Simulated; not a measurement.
Timings for Si23C24Sb: PBE and r²SCAN

The system is a supercell of composition Si23C24Sb with a charge of +1 per cell. A run at the r²SCAN level (48 atoms, 4×3×2 k mesh) finished in 7.6 min, on 1 thread of an Arm Neoverse V1.

Starting cell: 48 atoms, edges of 6.152, 9.228 and 10.096 Å, angles of 90°, 90° and 120°, 10.34 Å³ per atom. Relaxation of the atoms, run with an electronic-structure code. Further output: populations, fields on a grid and field gradients. Settings: plane waves to 420 eV with PAW; a 4×3×2 k mesh; no spin polarisation. PBE took 13 min on 1 thread of an Arm Neoverse V1. Result: gap 2.31 eV.

Cell: 48 atoms, edges of 6.152, 9.228 and 10.096 Å, angles of 90°, 90° and 120°, 10.34 Å³ per atom. Its atoms' positions may differ from those above. Single point with forces, stress, populations, fields on a grid and field gradients, run with an electronic-structure code. Settings: plane waves to 500 eV with PAW; a 4×3×2 k mesh; no spin polarisation. r²SCAN took 7.6 min on 1 thread of an Arm Neoverse V1. Result: gap 2.68 eV, largest force 0.129 eV/Å.

The r²SCAN run was launched with:
    dft run input.yaml --threads 1 --pin off --max-ram 3072MiB --backend cpu --events-out ev --progress --plain --runs-dir out

Each time is the wall time of a single run on a host shared with other jobs, which makes it rough. The program was a development build of December 2026, and later builds may differ in speed. Gaps lie between the cell's highest filled and lowest empty level on the k mesh. The results hold for the settings shown, and need not be converged.
